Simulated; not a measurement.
# SiNH6Cl2F: results and run times by method

SiNH6Cl2F has 11 atoms, and is taken here as neutral and with spin multiplicity 1. A run at the CCSD(T)/def2-TZVPP level (272 basis functions) took 3.6 min, on 8 threads of an Arm Neoverse N1.

Neighbour distances include: Si–Cl 2.06 Å, Si–F 1.61 Å, Cl–H 1.55 Å, Si–H 1.47 Å. No bond of normal length joins SiH2ClF, HCl and NH3, which come within 1.28 Å. The geometry need not be a minimum. Single points, run with an electronic-structure code. Each run used 8 threads of an Arm Neoverse N1.

| Method | Basis | Energy (hartree) | Correlation energy (hartree) | HOMO–LUMO gap (eV) | Wall time | Notes |
| --- | --- | --- | --- | --- | --- | --- |
| LDA | def2-TZVPP (272 functions) | −1363.07936 | – | – | 1.3 s |  |
| PBE-D4 | def2-TZVPP (272 functions) | −1367.65194 | – | – | 2.0 s |  |
| B97M-V | def2-TZVPP (272 functions) | −1367.98045 | – | – | 8.0 s |  |
| r²SCAN-D4 | def2-TZVPP (272 functions) | −1368.18536 | – | – | 4.1 s |  |
| HF | STO-3G (43 functions) | −1350.08214 | – | – | 0.15 s |  |
| B3LYP-D4 | def2-TZVPP (272 functions) | −1368.41337 | – | – | 3.0 s |  |
| PBE0-D4 | def2-TZVPP (272 functions) | −1367.76012 | – | 7.42 | 3.5 s |  |
| ωB97M-V | def2-TZVPP (272 functions) | −1368.21337 | – | – | 8.5 s |  |
| B2PLYP | def2-TZVPP (272 functions) | −1367.86129 | – | – | 5.5 s | 17 frozen orbitals |
| MP2 | def2-QZVPP (504 functions) | −1366.70247 | −1.11008 | – | 20 s | 17 frozen orbitals |
| RPA@PBE | def2-TZVPP (272 functions) | −1367.14183 | −1.65738 | – | 5.5 s | 17 frozen orbitals |
| CCSD(T) | def2-TZVPP (272 functions) | −1366.66130 | −1.11172 | – | 3.6 min | 17 frozen orbitals |

On like hardware and at like settings, B2PLYP/def2-TZVPP took about 2.7 times as long as PBE-D4/def2-TZVPP, RPA@PBE/def2-TZVPP about 2.7 times and CCSD(T)/def2-TZVPP about 110 times. No ratio to PBE-D4/def2-TZVPP is drawn for MP2/def2-QZVPP, since the runs differ in settings.

The CCSD(T)/def2-TZVPP run was launched with `dft run in.yaml --threads 8 --pin off --events-out ev --progress --plain --max-ram 19148MiB`.

Each time is the wall time of a single run on a shared host, where other jobs can slow it. The program was a development build of December 2026, and later builds may differ in speed. Unless noted, its times include a search for a lower state from other starts. Results belong to these settings; their convergence is not shown here.
